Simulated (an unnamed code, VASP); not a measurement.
# K2GeTe3 at 2 levels of theory: results, times and hardware

The system is a crystal of composition K2GeTe3. A relaxation of cell and atoms at the r²SCAN+rVV10 level (6 atoms, 6×6×6 k mesh) needed 6.1 min in the unnamed code, on 2 threads of an Arm Neoverse V2.

Starting cell: 6 atoms, space group Imm2, edges of 8.848 Å, angles of 151.6°, 62.9° and 125.1°, 44.48 Å³ per atom. Relaxation of cell and atoms, run with the unnamed code. Settings: plane waves to 500 eV with PAW; a 6×6×6 k mesh; no spin polarisation. r²SCAN+rVV10 took 6.1 min on 2 threads of an Arm Neoverse V2. Result: relaxed volume 44.53 Å³/atom, no gap.

The cell is the same as at the start above. Single point with forces, stress and fields on a grid, run with VASP 6.6.1. Settings: plane waves to 500 eV with PAW (Ge_d, K_sv, Te); a 6×6×6 k mesh; no spin polarisation; PBEsol with 1 MPI rank on an AMD EPYC (Zen 5). Result: no gap, pressure 0.0 GPa, largest force 0.012 eV/Å.

The r²SCAN+rVV10 run was launched with `dft run input.yaml --threads 2 --pin off --max-ram 2211MiB --backend cpu --events-out ev --progress --plain --runs-dir out`.

Times are wall-clock times, each measured once on a shared host, where other jobs can slow it. The times of the unnamed code are those of a development build of December 2026. The results hold for the settings shown, and need not be converged.
